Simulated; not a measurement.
# What HF and r²SCAN cost for CHBr2Cl

CHBr2Cl (SMILES Cl[Br+][CH-]Br) has 5 atoms, and is taken here as neutral and with spin multiplicity 1. A run at the r²SCAN-D4/def2-SVP level (101 basis functions) finished in 1.4 s, on 1 thread of an Intel Xeon 6975P-C (Granite Rapids).

Neighbour distances: Br–Cl 2.47 Å, C–Br 1.78 to 1.86 Å, C–H 1.08 Å. Single points, run with an electronic-structure code. Each one ran with 1 thread of an Intel Xeon 6975P-C (Granite Rapids).

| Method | Basis | Energy (hartree) | Wall time | Notes |
| --- | --- | --- | --- | --- |
| r²SCAN-D4 | def2-SVP (101 functions) | −5646.25701 | 1.4 s | no search from other starts |
| HF | STO-3G (51 functions) | −5581.71277 | 0.36 s |  |

No ratio is drawn from the two times, since the runs differ in settings.

The r²SCAN-D4/def2-SVP run was launched with `dft run input.yaml --threads 1 --pin off --max-ram 2610MiB --events-out events.jsonl --progress --plain --runs-dir runs`.

Times are wall-clock times, each measured once on a host shared with other jobs, which makes it rough. The program was a development build of December 2026, and later builds may differ in speed. Unless noted, its times include a search for a lower state from other starts. The results hold for the settings shown, and need not be converged.
